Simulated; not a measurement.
# CsF2 at 11 levels of theory: results, times and hardware

CsF2 has 3 atoms, and is taken here with a charge of −1 and with spin multiplicity 1. A run at the CCSD(T)/def2-TZVPPD level (119 basis functions) finished in 13 s, on 4 threads of an Intel Xeon at 2.5 GHz, building on an earlier run.

Neighbour distances: Cs–F 2.62 Å. Single points, run with an electronic-structure code. Settings: core potential; started from an earlier run. Each run used 4 threads of an Intel Xeon at 2.5 GHz.

| Method | Basis | Energy (hartree) | Correlation energy (hartree) | HOMO–LUMO gap (eV) | Wall time | Notes |
| --- | --- | --- | --- | --- | --- | --- |
| PBE-D4 | def2-TZVPD (112 functions) | −219.88044 | – | 2.55 | 3.2 s | no search from other starts |
| revPBE-D4 | def2-TZVPD (112 functions) | −220.02410 | – | 2.38 | 2.6 s | no search from other starts |
| r²SCAN-D4 | def2-TZVPD (112 functions) | −219.98155 | – | 3.12 | 4.4 s | no search from other starts; also forces |
| HF | def2-TZVPD (112 functions) | −218.90142 | – | 9.47 | 1.5 s | no search from other starts |
| BHLYP-D4 | def2-TZVPD (112 functions) | −219.91742 | – | 6.35 | 3.5 s | no search from other starts |
| HSE06-D4 | def2-TZVPD (112 functions) | −219.85051 | – | 3.94 | 3.8 s | no search from other starts |
| PBE0-D4 | def2-TZVPD (112 functions) | −219.86065 | – | 4.49 | 3.4 s |  |
| B2PLYP | def2-TZVPD (112 functions) | −219.87659 | – | – | 5.5 s | 2 frozen orbitals; no search from other starts |
| MP2 | def2-TZVPD (112 functions) | −219.57307 | −0.67164 | – | 2.9 s | 2 frozen orbitals; no search from other starts |
| RPA@PBE | def2-TZVPD (112 functions) | −219.85064 | −0.98680 | – | 6.0 s | 2 frozen orbitals; no search from other starts |
| CCSD(T) | def2-TZVPPD (119 functions) | −219.63820 | −0.73514 | – | 13 s | 2 frozen orbitals; no search from other starts |

No ratio to PBE-D4/def2-TZVPD is drawn for the higher levels, because of different settings or a start from an earlier run.

The CCSD(T)/def2-TZVPPD run was launched with `dft run in.yaml --threads 4 --pin off --events-out ev --progress --plain --max-ram 3916MiB`.

Times are wall-clock times, each measured once on a shared host, where other jobs can slow it. The times of the program are those of a development build of December 2026. Unless noted, its times include a search for a lower state from other starts. Results belong to these settings; their convergence is not shown here.
